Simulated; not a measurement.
# Timings for C2H3CaP: HF and r²SCAN

C2H3CaP has 7 atoms, and is taken here as neutral and with spin multiplicity 1. A run at the r²SCAN-D4/def2-SVP level (85 basis functions) needed 2.6 s, on 2 threads of an Arm Neoverse V1. Every run below took under ten seconds.

Neighbour distances include: Ca–P 3.52 Å, Ca–C 2.44 Å, C–P 1.61 Å, C–C 1.49 Å. Single points, run with an electronic-structure code. Hardware for each run: 2 threads of an Arm Neoverse V1.

| Method | Basis | Energy (hartree) | Wall time | Notes |
| --- | --- | --- | --- | --- |
| r²SCAN-D4 | def2-SVP (85 functions) | −1096.50087 | 2.6 s | no search from other starts |
| HF | STO-3G (35 functions) | −1083.31262 | 0.16 s |  |

No ratio is drawn from the two times, since the runs differ in settings.

The r²SCAN-D4/def2-SVP run was launched with `dft run input.yaml --threads 2 --pin off --max-ram 4350MiB --events-out events.jsonl --progress --plain --runs-dir runs`.

Times are wall-clock times, each measured once on a host shared with other jobs, which makes it rough. The program was a development build of December 2026, and later builds may differ in speed. Unless noted, its times include a search for a lower state from other starts. The results hold for the settings shown, and need not be converged.
